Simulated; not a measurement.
Timings for CH9GeN3O: HF and r²SCAN

CH9GeN3O (SMILES N[CH2][Ge]([NH2])([NH2])[OH]) has 15 atoms, and is taken here as neutral and with spin multiplicity 1. A run at the r²SCAN-D4/def2-SVP level (147 basis functions) finished in 3.6 s, on 2 threads of an Arm Neoverse V2.

Neighbour distances include: Ge–O 1.74 Å, Ge–N 1.83 to 1.84 Å, Ge–C 2.02 Å, C–N 1.45 Å. Single points, run with an electronic-structure code. Each run used 2 threads of an Arm Neoverse V2.

Method     Basis                     Energy (hartree)  HOMO–LUMO gap (eV)  Wall time  Notes
r²SCAN-D4  def2-SVP (147 functions)  −2359.41386       6.04                3.6 s      no search from other starts
HF         STO-3G (52 functions)     −2329.49605       –                   0.32 s

No cost ratio is given, since the runs differ in settings.

The r²SCAN-D4/def2-SVP run was launched with:
    dft run input.yaml --threads 2 --pin off --max-ram 6090MiB --events-out events.jsonl --progress --plain --runs-dir runs

Each time is the wall time of a single run on a shared host, where other jobs can slow it. The program was a development build of December 2026, and later builds may differ in speed. Unless noted, its times include a search for a lower state from other starts. The results hold for the settings shown, and need not be converged.
